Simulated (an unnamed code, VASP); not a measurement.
# What PBE and r²SCAN cost for Hf2Ta

The system is a crystal of composition Hf2Ta. A relaxation of cell and atoms at the r²SCAN level (3 atoms, 14×14×14 k mesh) finished in 2.6 h in VASP, with 1 MPI rank on an Intel Xeon.

Starting cell: 3 atoms, space group I4/mmm, edges of 3.460, 3.460 and 5.738 Å, angles of 107.5°, 107.5° and 90°, 20.71 Å³ per atom. Relaxation of cell and atoms, run with VASP 6.6.1. Settings: plane waves to 550 eV with PAW (Hf_pv, Ta_pv); a 14×14×14 k mesh; no spin polarisation. r²SCAN took 2.6 h with 1 MPI rank on an Intel Xeon. Result: relaxed volume 20.70 Å³/atom, no gap.

The time of r²SCAN includes a first relaxation with PBE, which took 34 min.

Starting cell: 3 atoms, space group I4/mmm, edges of 3.470, 3.470 and 5.754 Å, angles of 107.5°, 107.5° and 90°, 20.89 Å³ per atom. Relaxation of cell and atoms, run with the unnamed code. Settings: plane waves to 420 eV with PAW; a 14×14×14 k mesh; no spin polarisation; PBE. Result: relaxed volume 20.93 Å³/atom, no gap.

Each step of the r²SCAN run was launched with `mpirun -np 1 vasp_std > vasp.out`.

Each time is the wall time of a single run on a shared host, where other jobs can slow it. The results hold for the settings shown, and need not be converged.
